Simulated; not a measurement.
# What HF and r²SCAN cost for B2SiHCl

B2SiHCl (SMILES [SiH-2][B+][B+]Cl) has 5 atoms, and is taken here as neutral and with spin multiplicity 1. A run at the r²SCAN-D4/def2-SVP level (69 basis functions) needed 2.0 s, on 1 thread of an Intel Xeon Platinum 8488C (Sapphire Rapids). Every run below took under ten seconds.

Neighbour distances: B–Cl 1.68 Å, B–Si 1.78 Å, B–B 1.46 Å, Si–H 1.47 Å. Single points, computed with an electronic-structure code. Each one ran with 1 thread of an Intel Xeon Platinum 8488C (Sapphire Rapids).

| Method | Basis | Energy (hartree) | Wall time | Notes |
| --- | --- | --- | --- | --- |
| r²SCAN-D4 | def2-SVP (69 functions) | −799.50844 | 2.0 s | no search from other starts |
| HF | STO-3G (29 functions) | −789.26391 | 0.34 s |  |

No cost ratio is given, since the runs differ in settings.

The r²SCAN-D4/def2-SVP run was launched with `dft run input.yaml --threads 1 --pin off --max-ram 2610MiB --events-out events.jsonl --progress --plain --runs-dir runs`.

Times are wall-clock times, each measured once on a shared host, where other jobs can slow it. The times of the program are those of a development build of December 2026. Unless noted, its times include a search for a lower state from other starts. The results hold for the settings shown, and need not be converged.
